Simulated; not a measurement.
# What wPBEh and B3LYP cost for C4H8F2

C4H8F2 has 14 atoms, and is taken here with a charge of +1 and with spin multiplicity 2. A run at the B3LYP-D3(BJ)-ATM/cc-pVTZ level (292 basis functions) needed 15 s, on 4 threads of an Intel Xeon 6975P-C (Granite Rapids). Every run below took under five minutes.

Neighbour distances: C–F 1.38 to 1.39 Å, C–C 1.50 to 1.52 Å, C–H 1.09 to 1.10 Å. Single points, computed with an electronic-structure code. Settings: unrestricted. Hardware for each run: 4 threads of an Intel Xeon 6975P-C (Granite Rapids).
- wPBEh (aug-cc-pVTZ, 460 functions): 40 s; energy −356.29529 hartree
- B3LYP-D3(BJ)-ATM (cc-pVTZ, 292 functions; also forces): 15 s; energy −356.66651 hartree
- CCSD(T) (def2-mTZVPP, 164 functions; 6 frozen orbitals): 1.9 min; energy −355.80159 hartree, correlation energy −1.09776 hartree

No ratio to wPBEh/aug-cc-pVTZ is drawn for B3LYP-D3(BJ)-ATM/cc-pVTZ or CCSD(T)/def2-mTZVPP, since the runs differ in settings.

The B3LYP-D3(BJ)-ATM/cc-pVTZ run was launched with `dft run in.yaml --threads 4 --pin off --events-out ev --progress --plain --max-ram 11315MiB`.

Each time is the wall time of a single run on a host shared with other jobs, which makes it rough. The program was a development build of December 2026, and later builds may differ in speed. Unless noted, its times include a search for a lower state from other starts. The results hold for the settings shown, and need not be converged.
